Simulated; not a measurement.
# Cd49S47 at 2 levels of theory: results, times and hardware

The system is a supercell of composition Cd49S47 with a charge of −1 per cell. A run at the HSE06 level (96 atoms, 1×1×1 shifted k mesh) needed 3.3 min, on one NVIDIA GB200 GPU and 8 threads of an Arm Neoverse V2. Every run below took under five minutes.

Cell: 96 atoms, edges of 12.371, 14.284 and 13.421 Å, angles of 90°, 24.70 Å³ per atom. Single point with forces, populations and analysis of states, computed with an electronic-structure code. Settings: plane waves to 420 eV with PAW; a 1×1×1 shifted k mesh; spin-polarised; symmetry off. HSE06 took 3.3 min on one NVIDIA GB200 GPU and 8 threads of an Arm Neoverse V2. Result: largest force 0.301 eV/Å.

At one k point in this cell, the results of HSE06 may be off.

Starting cell: 96 atoms, edges of 12.371, 14.284 and 13.421 Å, angles of 90°, 24.70 Å³ per atom. Its atoms' positions may differ from those above. Relaxation of the atoms, computed with an electronic-structure code. Further output: populations. Settings: plane waves to 420 eV with PAW; a 1×1×1 shifted k mesh; spin-polarised; symmetry off. PBEsol took 40 s on one NVIDIA GB200 GPU and 8 threads of an Arm Neoverse V2. Result: gap 0.09 eV, net moment 0.98 μB.

The HSE06 run was launched with `dft run in.yaml --threads 8 --pin off --max-ram 118750MiB --runs-dir r --events-out ev --progress --plain --backend cuda --devices 0, --max-vram 170GiB`.

Times are wall-clock times, each measured once on a shared host, where other jobs can slow it. Other jobs may have used the GPU too. The times of the program are those of a development build of December 2026. With spin, its times can include a search for a lower state. Gaps lie between the cell's highest filled and lowest empty level on the k mesh. The results hold for the settings shown, and need not be converged.
